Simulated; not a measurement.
# What PBE and r²SCAN cost for Sn2Si

The system is a crystal of composition Sn2Si. A relaxation of cell and atoms at the r²SCAN level (3 atoms, 6×6×4 k mesh) finished in 76 s, on 1 thread of an Arm Neoverse V2. Every run below took under five minutes.

Starting cell: 3 atoms, space group P6/mmm, edges of 4.052, 4.052 and 4.375 Å, angles of 90°, 90° and 120°, 20.73 Å³ per atom. Relaxations of cell and atoms, computed with an electronic-structure code. Settings: a 6×6×4 k mesh; no spin polarisation.

| Method | Basis | Relaxed volume (Å³/atom) | Gap (eV) | Wall time | Hardware |
| --- | --- | --- | --- | --- | --- |
| PBE | PAW, 420 eV | 24.34 | none | 15 s | 1 thread, Intel Xeon 6975P-C (Granite Rapids) |
| r²SCAN | PAW, 500 eV | 23.83 | none | 76 s | 1 thread, Arm Neoverse V2 |

No cost ratio is given, since the runs differ in hardware and settings.

The r²SCAN run was launched with `dft run input.yaml --threads 1 --pin off --max-ram 2560MiB --backend cpu --events-out ev --progress --plain --runs-dir out`.

Each time is the wall time of a single run on a shared host, where other jobs can slow it. The times of the program are those of a development build of December 2026. Results belong to these settings; their convergence is not shown here.
